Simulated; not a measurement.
# What PBE and PBE0 cost for C2H6GaN

C2H6GaN has 10 atoms, and is taken here as neutral and with spin multiplicity 3, which need not be its ground state. A run at the PBE0-D4/def2-TZVP level (177 basis functions) finished in 12 s, on 4 threads of an Arm Neoverse V2. Every run below took under a minute.

Neighbour distances: Ga–C 2.09 Å, C–N 1.17 to 1.41 Å, Ga–H 1.57 Å, C–H 1.10 Å. Single points, computed with an electronic-structure code. Settings: def2-TZVP (177 functions); unrestricted; no search from other starts. Each run used 4 threads of an Arm Neoverse V2.
- PBE-D4 (started from an earlier run): 6.0 s; energy −2058.75463 hartree
- r²SCAN-D4 (started from an earlier run): 15 s; energy −2059.12425 hartree
- PBE0-D4: 12 s; energy −2058.79128 hartree

No ratio to PBE-D4 is drawn for r²SCAN-D4 or PBE0-D4, because of different settings or a start from an earlier run.

The PBE0-D4 run was launched with `dft run in.yaml --threads 4 --pin off --events-out ev --progress --plain --max-ram 3916MiB`.

Times are wall-clock times, each measured once on a shared host, where other jobs can slow it. The program was a development build of December 2026, and later builds may differ in speed. The results hold for the settings shown, and need not be converged.
